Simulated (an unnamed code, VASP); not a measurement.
What PBE and HSE06 cost for Ga3AsN2

The system is a crystal of composition Ga3AsN2. A run at the HSE06 level (6 atoms, 6×6×2 k mesh) finished in 86 s in the unnamed code, on one NVIDIA H100 GPU and 2 threads of an AMD EPYC 7R13 (Zen 3).

Cell: 6 atoms, space group P3m1, edges of 3.435, 3.435 and 8.639 Å, angles of 90°, 90° and 120°, 14.71 Å³ per atom. Single points with forces and stress, run with the unnamed code. Settings: no spin polarisation.

Method  Basis        k mesh   Gap (eV)  Pressure (GPa)  Largest force (eV/Å)  Wall time  Hardware                                            Notes
PBE     PAW, 420 eV  12×12×4  none      4.5             0.291                 11 s       2 threads, AMD EPYC 7R13 (Zen 3)                    also bands on a path
r²SCAN  PAW, 500 eV  6×6×2    none      0.0             0.038                 7.8 s      4 threads, Arm Neoverse N1                          also fields on a grid
HSE06   PAW, 420 eV  6×6×2    none      0.2             0.117                 86 s       1 × NVIDIA H100 + 2 threads, AMD EPYC 7R13 (Zen 3)  also bands on a path and fields on a grid

No ratio to PBE is drawn for r²SCAN or HSE06, since the runs differ in hardware and settings.

The cell is the same as above. Single points with forces and stress, run with VASP 6.6.1. Settings: plane waves to 520 eV with PAW (As, Ga_d, N); no spin polarisation.

Method  k mesh   Gap (eV)  Pressure (GPa)  Largest force (eV/Å)  Notes
PBE     12×12×4  none      4.8             0.302                 also fields on a grid
r²SCAN  6×6×2    none      0.6             0.083
HSE06   6×6×2    none      0.2             0.078                 PRECFOCK = Fast

Starting cell: 6 atoms, space group P3m1, edges of 3.468, 3.468 and 8.794 Å, angles of 90°, 90° and 120°, 15.26 Å³ per atom. Relaxation of cell and atoms, run with the unnamed code. Settings: plane waves to 500 eV with PAW; a 12×12×4 k mesh; no spin polarisation. r²SCAN took 79 s on 2 threads of an AMD EPYC 7R13 (Zen 3). Result: relaxed volume 14.71 Å³/atom, no gap.

The r²SCAN (unnamed code, relaxation) run was launched with:
    dft run input.yaml --threads 2 --pin off --max-ram 20275MiB --backend cpu --events-out ev --progress --plain --runs-dir out

Each time is the wall time of a single run on a host shared with other jobs, which makes it rough. Other jobs may have used the GPU too. The unnamed code was a development build of December 2026, and later builds may differ in speed. The results hold for the settings shown, and need not be converged.
